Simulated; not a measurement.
What r²SCAN and CCSD(T) cost for C5H7F2NS

C5H7F2NS (SMILES NC(=S)C=CCC(F)F) has 16 atoms, and is taken here as neutral and with spin multiplicity 1. A run at the CCSD(T)/def2-SVP level (165 basis functions) needed 1.8 min, on 4 threads of an Arm Neoverse V1. Every run below took under five minutes.

Neighbour distances include: C–S 1.67 Å, C–F 1.37 Å, C–N 1.36 Å, C–C 1.35 to 1.52 Å. Single points, computed with an electronic-structure code. Each one ran with 4 threads of an Arm Neoverse V1.

Method   Basis                       Energy (hartree)  Correlation energy (hartree)  Wall time  Notes
MP2      def2-TZVPP (388 functions)  −846.13452        −1.68393                      20 s       13 frozen orbitals
CCSD(T)  def2-SVP (165 functions)    −845.22329        −1.43627                      1.8 min    13 frozen orbitals

No cost ratio is given, since the runs differ in settings.

Another geometry was used too. Neighbour distances include: C–S 1.65 Å, C–F 1.36 Å, C–N 1.34 Å, C–C 1.33 to 1.52 Å. Single point, computed with an electronic-structure code. Settings: def2-SVP (165 functions); no search from other starts. r²SCAN-D4 took 2.9 s on 4 threads of an Arm Neoverse V1. Result: energy −846.65062 hartree.

The CCSD(T)/def2-SVP run was launched with:
    dft run input.yaml --threads 4 --pin off --max-ram 7830MiB --events-out events.jsonl --progress --plain --runs-dir runs

Times are wall-clock times, each measured once on a shared host, where other jobs can slow it. The times of the program are those of a development build of December 2026. Unless noted, its times include a search for a lower state from other starts. Results belong to these settings; their convergence is not shown here.
